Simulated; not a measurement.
# Si2HClF2 at 4 levels of theory: results, times and hardware

Si2HClF2 (SMILES F[Si](F)([SiH])Cl) has 6 atoms, and is taken here as neutral and with spin multiplicity 1. A run at the MP2/def2-TZVPP level (202 basis functions) finished in 24 s, on 1 thread of an AMD EPYC (Zen 3). Every run below took under a minute.

Neighbour distances: Si–Cl 2.15 Å, Si–Si 2.31 Å, Si–F 1.61 Å, Si–H 1.53 Å. Single points, run with an electronic-structure code. Hardware for each run: 1 thread of an AMD EPYC (Zen 3).

| Method | Basis | Energy (hartree) | Correlation energy (hartree) | HOMO–LUMO gap (eV) | Dipole (D) | Wall time | Notes |
| --- | --- | --- | --- | --- | --- | --- | --- |
| PBE0 | def2-TZVPD (221 functions) | −1239.13782 | – | 4.68 | 1.60 | 33 s | also forces |
| MP2 | def2-TZVPP (202 functions) | −1237.97293 | −0.90468 | – | – | 24 s | 17 frozen orbitals |
| CCSD(T) | def2-SVP (87 functions) | −1237.16210 | −0.72711 | – | – | 16 s | 17 frozen orbitals |

No ratio to PBE0/def2-TZVPD is drawn for MP2/def2-TZVPP or CCSD(T)/def2-SVP, since the runs differ in settings.

Another geometry was used too. Neighbour distances: Si–Cl 2.03 Å, Si–Si 2.28 Å, Si–F 1.62 Å, Si–H 1.50 Å. Single point, computed with an electronic-structure code. Settings: def2-SVP (87 functions); no search from other starts. r²SCAN-D4 took 6.0 s on 1 thread of an AMD EPYC (Zen 3). Result: energy −1238.91297 hartree, HOMO–LUMO gap 1.73 eV.

The MP2/def2-TZVPP run was launched with `dft run input.yaml --threads 1 --pin off --max-ram 2610MiB --events-out events.jsonl --progress --plain --runs-dir runs`.

Each time is the wall time of a single run on a shared host, where other jobs can slow it. The program was a development build of December 2026, and later builds may differ in speed. Unless noted, its times include a search for a lower state from other starts. Results belong to these settings; their convergence is not shown here.
